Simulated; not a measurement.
# CH4InO: results and run times by method

CH4InO has 7 atoms, and is taken here with a charge of −1 and with spin multiplicity 1. A run at the r²SCAN-D4/def2-SVPD level (107 basis functions) took 1.6 s, on 2 threads of an Arm Neoverse V2. Every run below took under ten seconds.

Neighbour distances: In–O 2.57 Å, In–C 2.41 Å, C–O 1.26 Å, C–H 1.16 Å. No bond of normal length joins CHInO, H, H and H, which come within 0.86 Å. Single points, run with an electronic-structure code. Each one ran with 2 threads of an Arm Neoverse V2.

| Method | Basis | Energy (hartree) | Wall time | Notes |
| --- | --- | --- | --- | --- |
| r²SCAN-D4 | def2-SVPD (107 functions) | −305.71155 | 1.6 s | no search from other starts; core potential |
| HF | STO-3G (41 functions) | −5796.03894 | 0.26 s |  |

No ratio is drawn from the two times, since the runs differ in settings.

The r²SCAN-D4/def2-SVPD run was launched with `dft run input.yaml --threads 2 --pin off --max-ram 4350MiB --events-out events.jsonl --progress --plain --runs-dir runs`.

Each time is the wall time of a single run on a host shared with other jobs, which makes it rough. The times of the program are those of a development build of December 2026. Unless noted, its times include a search for a lower state from other starts. Results belong to these settings; their convergence is not shown here.
